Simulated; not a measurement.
# The cost of calculations on C2H2LiO

C2H2LiO (SMILES [Li][CH2][C+]=O) has 6 atoms, and is taken here with a charge of +1 and with spin multiplicity 1. A run at the CCSD(T)/def2-TZVPP level (140 basis functions) finished in 19 s, on 2 threads of an Intel Xeon at 2.5 GHz (Skylake/Cascade Lake).

Neighbour distances: C–O 1.14 Å, C–C 1.35 Å, Li–C 2.14 Å, C–H 1.09 Å. Single points, run with an electronic-structure code. Hardware for each run: 2 threads of an Intel Xeon at 2.5 GHz (Skylake/Cascade Lake).

| Method | Basis | Energy (hartree) | Correlation energy (hartree) | HOMO–LUMO gap (eV) | Wall time | Notes |
| --- | --- | --- | --- | --- | --- | --- |
| PBE0 | def2-TZVPD (149 functions) | −159.78975 | – | 7.30 | 6.9 s | also forces |
| CCSD(T) | def2-TZVPP (140 functions) | −159.67025 | −0.60728 | – | 19 s | 3 frozen orbitals |

No cost ratio is given, since the runs differ in settings.

Another geometry was used too. Neighbour distances: C–O 1.14 Å, C–C 1.32 Å, Li–C 2.18 Å, C–H 1.09 Å. Single point, computed with an electronic-structure code. Settings: def2-SVP (61 functions); no search from other starts. r²SCAN-D4 took 2.4 s on 2 threads of an Intel Xeon at 2.5 GHz (Skylake/Cascade Lake). Result: energy −159.71511 hartree.

The CCSD(T)/def2-TZVPP run was launched with `dft run input.yaml --threads 2 --pin off --max-ram 4350MiB --events-out events.jsonl --progress --plain --runs-dir runs`.

Times are wall-clock times, each measured once on a shared host, where other jobs can slow it. The program was a development build of December 2026, and later builds may differ in speed. Unless noted, its times include a search for a lower state from other starts. Results belong to these settings; their convergence is not shown here.
